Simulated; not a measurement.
# How long does r²SCAN take for Li2S?

The system is a crystal of composition Li2S. A relaxation of cell and atoms at the r²SCAN+rVV10 level (9 atoms, 6×4×4 k mesh) took 48 s, on 4 threads of an Arm Neoverse V1.

Starting cell: 9 atoms, space group P-62m, edges of 3.699, 6.257 and 6.257 Å, angles of 60°, 90° and 90°, 13.94 Å³ per atom. Relaxation of cell and atoms, run with an electronic-structure code. Settings: plane waves to 500 eV with PAW; a 6×4×4 k mesh; no spin polarisation. r²SCAN+rVV10 took 48 s on 4 threads of an Arm Neoverse V1. Result: relaxed volume 14.12 Å³/atom, gap 3.70 eV.

Starting cell: 9 atoms, edges of 3.851, 6.401 and 6.401 Å, angles of 60.1°, 90° and 90°, 15.19 Å³ per atom. Relaxation of cell and atoms, computed with an electronic-structure code. Settings: plane waves to 420 eV with PAW; a 6×4×4 k mesh; no spin polarisation. PBEsol took 19 s on 4 threads of an Arm Neoverse V1. Result: relaxed volume 13.94 Å³/atom, gap 3.04 eV.

The r²SCAN+rVV10 run was launched with `dft run input.yaml --threads 4 --pin off --max-ram 4608MiB --backend cpu --events-out ev --progress --plain --runs-dir out`.

Each time is the wall time of a single run on a host shared with other jobs, which makes it rough. The program was a development build of December 2026, and later builds may differ in speed. Gaps are read on the k mesh, which can miss the band edges. Results belong to these settings; their convergence is not shown here.
